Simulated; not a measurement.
# How long does r²SCAN take for GeSi2HF?

GeSi2HF has 5 atoms, and is taken here with a charge of +1 and with spin multiplicity 2. A run at the r²SCAN-D4/def2-SVP level (87 basis functions) took 4.5 s, on 2 threads of an Intel Xeon at 2.7 GHz. Every run below took under ten seconds.

Neighbour distances: Ge–F 1.94 Å, Si–Si 2.29 Å, Ge–H 1.65 Å. No bond of normal length joins GeHF and Si2, which come within 2.51 Å. Single points, computed with an electronic-structure code. Settings: unrestricted. Each one ran with 2 threads of an Intel Xeon at 2.7 GHz.
- r²SCAN-D4 (def2-SVP, 87 functions; no search from other starts): 4.5 s; energy −2755.39229 hartree
- HF (STO-3G, 42 functions): 7.8 s; energy −2721.21227 hartree

No ratio is drawn from the two times, since the runs differ in settings. ⟨S²⟩ of the unrestricted determinant reaches 1.58, against 0.75 for a pure spin state.

The r²SCAN-D4/def2-SVP run was launched with `dft run input.yaml --threads 2 --pin off --max-ram 4350MiB --events-out events.jsonl --progress --plain --runs-dir runs`.

Each time is the wall time of a single run on a host shared with other jobs, which makes it rough. The times of the program are those of a development build of December 2026. Unless noted, its times include a search for a lower state from other starts. The results hold for the settings shown, and need not be converged.
